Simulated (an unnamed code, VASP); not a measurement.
TiAl30O48: results and run times by method

The system is a supercell of composition TiAl30O48 with a charge of −2 per cell. A run at the HSE06 level (79 atoms, 1×1×1 k mesh) needed 23 s in the unnamed code, on 8 threads of an AMD EPYC 9R45 (Zen 5), building on an earlier run.

Cell: 79 atoms, edges of 10.361 Å, angles of 55.3°, 8.87 Å³ per atom. Single points with forces, computed with the unnamed code. Settings: a 1×1×1 k mesh; no spin polarisation. Each run used 8 threads of an AMD EPYC 9R45 (Zen 5).

Method  Basis                         Gap (eV)  Largest force (eV/Å)  Wall time  Notes
PBE     PAW (an earlier set), 420 eV  2.95      0.002                 1.9 s      started from an earlier run
r²SCAN  PAW (an earlier set), 500 eV  3.32      0.280                 3.2 s
HSE06   PAW (an earlier set), 420 eV  4.72      0.381                 23 s       started from an earlier run; also populations and analysis of states

No ratio to PBE is drawn for r²SCAN or HSE06, since the runs differ in settings. The gap is 1.77 eV wider with HSE06 than with PBE.

The cell is the same as above. Single point with forces and stress, run with VASP 6.6.1. Settings: plane waves to 520 eV with PAW (Al, O, Ti_sv); a 1×1×1 k mesh; no spin polarisation; HSE06 (PRECFOCK = Fast) on one NVIDIA H100 GPU and 4 MPI ranks on an AMD EPYC 7R13 (Zen 3). Result: largest force 0.372 eV/Å.

The HSE06 (unnamed code) run was launched with:
    dft run input.yaml --threads 8 --pin off --max-ram 19783MiB --backend cpu --events-out ev --progress --plain --runs-dir out

Each time is the wall time of a single run on a host shared with other jobs, which makes it rough. The times of the unnamed code are those of a development build of December 2026. Gaps lie between the cell's highest filled and lowest empty level on the k mesh. The 1×1×1 mesh is coarse, and a denser one would cost more. Results belong to these settings; their convergence is not shown here.
